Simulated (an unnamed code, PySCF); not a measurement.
# What r²SCAN cost for C4H6F3P

C4H6F3P (SMILES CP(C)C(F)=C(F)F) has 14 atoms, and is taken here as neutral and with spin multiplicity 1.

Neighbour distances: C–P 1.85 to 1.86 Å, C–F 1.33 to 1.35 Å, C–C 1.33 Å, C–H 1.09 Å. Single points, computed with the unnamed code. Each one ran with 4 threads of an Arm Neoverse V1.
- r²SCAN-D4 (def2-SVP, 146 functions; no search from other starts): 2.1 s; energy −796.17621 hartree
- HF (STO-3G, 50 functions): 0.22 s; energy −784.12869 hartree

No ratio is drawn from the two times, since the runs differ in settings.

Another geometry was used too. Neighbour distances: C–P 1.84 to 1.85 Å, C–F 1.33 to 1.35 Å, C–C 1.32 Å, C–H 1.09 Å. NMR calculation with field gradients and fields on a grid, run with PySCF 2.14.0 (with in-house routines). Settings: pcSseg-1 (173 functions); density fitting; PBE0. Result: mean C shielding 103.3 ppm, mean H shielding 30.41 ppm, HOMO–LUMO gap 7.39 eV.

The r²SCAN-D4/def2-SVP run was launched with `dft run input.yaml --threads 4 --pin off --max-ram 7830MiB --events-out events.jsonl --progress --plain --runs-dir runs`.

Times are wall-clock times, each measured once on a host shared with other jobs, which makes it rough. The times of the unnamed code are those of a development build of December 2026. Unless noted, its times include a search for a lower state from other starts. Results belong to these settings; their convergence is not shown here.
